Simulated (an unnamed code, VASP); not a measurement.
# How long does HSE06 take for MgSn?

The system is a crystal of composition MgSn. A run at the HSE06 level (2 atoms, 8×8×6 k mesh) finished in 6.6 min in the unnamed code, on 2 threads of an Arm Neoverse V2.

Cell: 2 atoms, space group P4/mmm, edges of 3.332, 3.332 and 4.229 Å, angles of 90°, 23.47 Å³ per atom. Single points with forces and stress, computed with VASP 6.6.1. Settings: plane waves to 520 eV with PAW (Mg, Sn_d); no spin polarisation.

| Method | k mesh | Gap (eV) | Pressure (GPa) | Hardware | Notes |
| --- | --- | --- | --- | --- | --- |
| PBE | 8×8×6 | none | 1.2 | 1 MPI rank, Intel Xeon Platinum 8259CL (Cascade Lake) |  |
| PBEsol | 7×7×6 | none | −0.6 | 1 MPI rank, Intel Xeon 6975P-C (Granite Rapids) | also fields on a grid |
| r²SCAN | 6×6×4 | none | −0.1 | 1 MPI rank, AMD EPYC 7R13 (Zen 3) | also fields on a grid |

Another cell: 2 atoms, space group P4/mmm, edges of 3.329, 3.329 and 4.362 Å, angles of 90°, 24.16 Å³ per atom. Single point with forces, stress, bands on a path, DOS and populations, computed with the unnamed code. Settings: plane waves to 420 eV with PAW; an 8×8×6 k mesh; no spin polarisation. HSE06 took 6.6 min on 2 threads of an Arm Neoverse V2. Result: no gap, pressure −1.3 GPa.

The HSE06 run was launched with `dft run input.yaml --threads 2 --pin off --max-ram 5120MiB --backend cpu --events-out ev --progress --plain --runs-dir out`.

Each time is the wall time of a single run on a shared host, where other jobs can slow it. The unnamed code was a development build of December 2026, and later builds may differ in speed. Results belong to these settings; their convergence is not shown here.
